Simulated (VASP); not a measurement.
# Timings for Al5Si11C11N5: PBEsol, HSE06 and more

The system is a periodic cell of composition Al5Si11C11N5. A run at the HSE06 level (96 atoms, 1×1×1 k mesh) took 4.6 min in VASP, on one NVIDIA H100 GPU and 1 MPI rank on an Intel Xeon Platinum 8481C (Sapphire Rapids).

Cell: 96 atoms, space group P1, edges of 9.269, 10.723 and 10.081 Å, angles of 90°, 10.44 Å³ per atom. Single points with forces and stress, computed with VASP 6.6.1. Settings: no spin polarisation.
- PBEsol (plane waves to 700 eV with PAW (Al, C, N, Si); 1×1×1 shifted mesh; symmetry off): 12 min with 1 MPI rank on an Intel Xeon 6975P-C (Granite Rapids); gap 2.58 eV, pressure 0.1 GPa, largest force 0.032 eV/Å
- r²SCAN (plane waves to 520 eV with PAW (Al, C, N, Si); 1×1×1 mesh): 23 min with 1 MPI rank on an AMD EPYC 7R13 (Zen 3); gap 2.80 eV, pressure −0.7 GPa, largest force 0.267 eV/Å
- HSE06 (plane waves to 520 eV with PAW (Al, C, N, Si); 1×1×1 mesh; PRECFOCK = Fast): 4.6 min on one NVIDIA H100 GPU and 1 MPI rank on an Intel Xeon Platinum 8481C (Sapphire Rapids); gap 3.38 eV, pressure −1.9 GPa, largest force 0.265 eV/Å

No ratio to PBEsol is drawn for r²SCAN or HSE06, since the runs differ in hardware and settings. The times of r²SCAN and HSE06 include a first step with PBE, which took 5.9 min and 49 s. A busy host probably lengthened the run of PBEsol.

Each step of the HSE06 run was launched with `mpirun -np 1 vasp_gam > vasp.out`.

Each time is the wall time of a single run on a host shared with other jobs, which makes it rough. Other jobs may have used the GPU too. Gaps are read on the k mesh, which can miss the band edges. The results hold for the settings shown, and need not be converged.
